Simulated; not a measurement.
The cost of calculations on Si2H4OClF2

Si2H4OClF2 (SMILES F[SiH](F)[OH+][SiH2]Cl) has 10 atoms, and is taken here with a charge of +1 and with spin multiplicity 3, which need not be its ground state. A run at the PBE0/def2-SVPD level (176 basis functions) finished in 25 s, on 2 threads of an Arm Neoverse V1. Every run below took under a minute.

Neighbour distances include: Si–Cl 2.02 Å, Si–F 1.60 Å, Si–O 1.79 to 1.87 Å, Si–H 1.47 to 1.49 Å. Single point, run with an electronic-structure code. Settings: def2-SVPD (176 functions); unrestricted. PBE0 took 25 s on 2 threads of an Arm Neoverse V1. Result: energy −1315.01512 hartree.

Another geometry was used too. Neighbour distances include: Si–Cl 1.96 Å, Si–F 1.57 Å, Si–O 1.69 to 2.00 Å, Si–H 1.43 to 1.45 Å. Single point, run with an electronic-structure code. Settings: def2-SVP (116 functions); unrestricted; no search from other starts. r²SCAN-D4 took 6.3 s on 2 threads of an Arm Neoverse V1. Result: energy −1315.45836 hartree.

The PBE0/def2-SVPD run was launched with:
    dft run input.yaml --threads 2 --pin off --max-ram 4350MiB --events-out events.jsonl --progress --plain --runs-dir runs

Each time is the wall time of a single run on a shared host, where other jobs can slow it. The times of the program are those of a development build of December 2026. Unless noted, its times include a search for a lower state from other starts. Results belong to these settings; their convergence is not shown here.
